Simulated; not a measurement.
# How long does CCSD(T) take for BSiNH5?

BSiNH5 has 8 atoms, and is taken here with a charge of −1 and with spin multiplicity 1. A run at the CCSD(T)/def2-TZVPPD level (207 basis functions) took 50 s, on 2 threads of an Arm Neoverse V1. Every run below took under a minute.

Neighbour distances: B–Si 1.80 Å, Si–H 1.73 Å, N–H 1.02 to 1.03 Å, B–H 1.20 to 1.32 Å. No bond of normal length joins BSiH2 and NH3, which come within 2.70 Å. Single points, run with an electronic-structure code. Settings: def2-TZVPPD (207 functions). Each one ran with 2 threads of an Arm Neoverse V1.
- PBE-D4: 2.3 s; energy −371.84462 hartree
- r²SCAN-D4: 4.4 s; energy −372.02110 hartree
- B3LYP-D4: 3.2 s; energy −372.14013 hartree
- PBE0-D4: 2.9 s; energy −371.87649 hartree, HOMO–LUMO gap 3.78 eV
- ωB97M-V: 11 s; energy −372.03048 hartree
- CCSD(T) (7 frozen orbitals): 50 s; energy −371.47667 hartree, correlation energy −0.54363 hartree

At the same numerical settings on the same kind of machine, r²SCAN-D4 took about 2.0 times as long as PBE-D4, ωB97M-V about 4.7 times and CCSD(T) about 22 times.

The CCSD(T) run was launched with `dft run in.yaml --threads 2 --pin off --events-out ev --progress --plain --max-ram 4352MiB`.

Each time is the wall time of a single run on a host shared with other jobs, which makes it rough. The times of the program are those of a development build of December 2026. Unless noted, its times include a search for a lower state from other starts. Results belong to these settings; their convergence is not shown here.
